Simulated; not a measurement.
# CH3BFN: results and run times by method

CH3BFN (SMILES N=CBF) has 7 atoms, and is taken here as neutral and with spin multiplicity 1. A run at the CCSD(T)/def2-TZVPP level (166 basis functions) needed 2.3 min, on 2 threads of an Arm Neoverse V2. Every run below took under five minutes.

Neighbour distances include: B–F 1.30 Å, C–N 1.28 Å, B–C 1.50 Å, N–H 1.03 Å. The geometry need not be a minimum. Single points with forces, computed with an electronic-structure code. Settings: def2-TZVPP (166 functions). Hardware for each run: 2 threads of an Arm Neoverse V2.

| Method | Energy (hartree) | Correlation energy (hartree) | HOMO–LUMO gap (eV) | Dipole (D) | Wall time | Notes |
| --- | --- | --- | --- | --- | --- | --- |
| PBE-D4 | −219.20373 | – | – | 1.25 | 1.4 s |  |
| r²SCAN-D4 | −219.34091 | – | – | 1.30 | 2.8 s |  |
| PBE0-D4 | −219.21256 | – | 5.17 | 1.36 | 1.8 s |  |
| ωB97M-V | −219.38278 | – | – | 1.41 | 6.0 s |  |
| CCSD(T) | −219.04739 | −0.75332 | – | – | 2.3 min | 4 frozen orbitals |

With matching settings and hardware, r²SCAN-D4 took about 2.0 times as long as PBE-D4, ωB97M-V about 4.3 times and CCSD(T) about 98 times.

The CCSD(T) run was launched with `dft run in.yaml --threads 2 --pin off --events-out ev --progress --plain --max-ram 3481MiB`.

Each time is the wall time of a single run on a shared host, where other jobs can slow it. The program was a development build of December 2026, and later builds may differ in speed. Unless noted, its times include a search for a lower state from other starts. Results belong to these settings; their convergence is not shown here.
